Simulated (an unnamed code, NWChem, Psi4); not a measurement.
# What PBE and CCSD(T) cost for BNH3F

BNH3F has 6 atoms, and is taken here as neutral and with spin multiplicity 1. A run at the CCSD(T)/def2-TZVPP level (135 basis functions) needed 8.0 s in the unnamed code, on 2 threads of an Intel Xeon Platinum 8259CL (Cascade Lake). Every run below took under five minutes.

Neighbour distances: B–F 1.34 Å, B–N 1.39 Å, N–H 1.00 to 1.01 Å, B–H 1.20 Å. Single points, computed with the unnamed code. Each one ran with 2 threads of an Intel Xeon Platinum 8259CL (Cascade Lake).

| Method | Basis | Energy (hartree) | Correlation energy (hartree) | HOMO–LUMO gap (eV) | Wall time | Notes |
| --- | --- | --- | --- | --- | --- | --- |
| BLYP-D4 | def2-TZVPP (135 functions) | −181.39716 | – | – | 1.1 s |  |
| PBE-D4 | def2-TZVPP (135 functions) | −181.22422 | – | – | 0.90 s |  |
| B97M-V | def2-TZVPP (135 functions) | −181.39428 | – | – | 3.2 s |  |
| r²SCAN-D4 | def2-TZVPP (135 functions) | −181.34026 | – | – | 1.6 s |  |
| HF | STO-3G (18 functions) | −177.98505 | – | – | 0.10 s |  |
| B3LYP-D4 | def2-TZVPP (135 functions) | −181.44465 | – | – | 1.2 s |  |
| PBE0-D4 | def2-TZVPP (135 functions) | −181.23491 | – | 9.50 | 1.1 s |  |
| ωB97M-V | def2-TZVPP (135 functions) | −181.36976 | – | – | 4.8 s |  |
| PBE-QIDH | def2-TZVPP (135 functions) | −181.21188 | – | – | 2.0 s | 3 frozen orbitals |
| MP2 | def2-QZVPP (261 functions) | −181.12659 | −0.61117 | – | 6.5 s | 3 frozen orbitals |
| RPA@PBE | def2-TZVPP (135 functions) | −181.36772 | −0.89261 | – | 1.9 s | 3 frozen orbitals |
| CCSD(T) | def2-TZVPP (135 functions) | −181.10681 | −0.59999 | – | 8.0 s | 3 frozen orbitals |

With matching settings and hardware, PBE-QIDH/def2-TZVPP took about 1.9 times as long as BLYP-D4/def2-TZVPP, RPA@PBE/def2-TZVPP about 1.8 times and CCSD(T)/def2-TZVPP about 7.6 times. No ratio to BLYP-D4/def2-TZVPP is drawn for MP2/def2-QZVPP, since the runs differ in settings.

Neighbour distances: B–F 1.34 Å, B–N 1.39 Å, N–H 1.00 to 1.01 Å, B–H 1.20 Å. Single points, run with Psi4 1.11.

| Method | Basis | Energy (hartree) | Correlation energy (hartree) | HOMO–LUMO gap (eV) | Dipole (D) | Notes |
| --- | --- | --- | --- | --- | --- | --- |
| PBE | 6-31G (33 functions) | −181.09439 | – | 7.19 | 2.70 | also forces |
| HF | def2-SVP (57 functions) | −180.28558 | – | 16.98 | 2.55 |  |
| PBE0 | def2-SVP (57 functions) | −181.01582 | – | 9.73 | 2.55 | also forces |
| MP2 | 6-31G** (57 functions) | −180.85041 | −0.42362 | – | – | 3 frozen orbitals |
| MP3 | aug-cc-pCVDZ (108 functions) | −180.93828 | −0.49077 | – | – | 3 frozen orbitals; density fitting; density fitting for correlation |
| CCSD(T) | def2-TZVP (111 functions) | −181.09727 | −0.59233 | – | – | 3 frozen orbitals |

No ratio to PBE/6-31G is drawn for the higher levels, since the runs differ in hardware or settings.

The geometry is the same as just above. Single points, computed with NWChem 7.3.0.

| Method | Basis | Energy (hartree) | Correlation energy (hartree) | HOMO–LUMO gap (eV) | Dipole (D) | Notes |
| --- | --- | --- | --- | --- | --- | --- |
| PBE | 6-31G | −181.09439 | – | – | – | also forces |
| r²SCAN | 6-31+G* (60 functions) | −181.25647 | – | – | 2.48 |  |
| HF | 6-311+G** (84 functions) | −180.47871 | – | – | – |  |
| PBE0 | 6-311+G** (84 functions) | −181.20899 | – | 8.71 | 2.48 | also forces |
| MP2 | 6-31G** (57 functions) | −180.85041 | −0.42362 | – | – | 3 frozen orbitals; also forces |
| CCSD(T) | STO-3G (18 functions) | −178.12159 | −0.13653 | – | – | 3 frozen orbitals |

No ratio to PBE/6-31G is drawn for the higher levels, since the runs differ in hardware or settings.

Neighbour distances at the start: B–F 1.32 Å, B–N 1.55 Å, N–H 1.06 Å, B–H 1.19 Å. Geometry optimisations, computed with the unnamed code. Settings: def2-SVP (57 functions).

| Method | Energy (hartree) | Dipole (D) | Wall time | Hardware |
| --- | --- | --- | --- | --- |
| PBE-D4 | −181.00514 | 2.56 | 8.9 s | 1 thread, Arm Neoverse V1 |
| r²SCAN | −181.11774 | 2.54 | 13 s | 1 thread, Arm Neoverse V2 |
| B3LYP-D4 | −181.22149 | 2.54 | 8.5 s | 1 thread, Arm Neoverse V2 |

No ratio to PBE-D4 is drawn for r²SCAN or B3LYP-D4, since the runs differ in hardware.

The CCSD(T)/def2-TZVPP run was launched with `dft run in.yaml --threads 2 --pin off --events-out ev --progress --plain --max-ram 4352MiB`.

Each time is the wall time of a single run on a host shared with other jobs, which makes it rough. The times of the unnamed code are those of a development build of December 2026. Unless noted, its times include a search for a lower state from other starts. The results hold for the settings shown, and need not be converged.
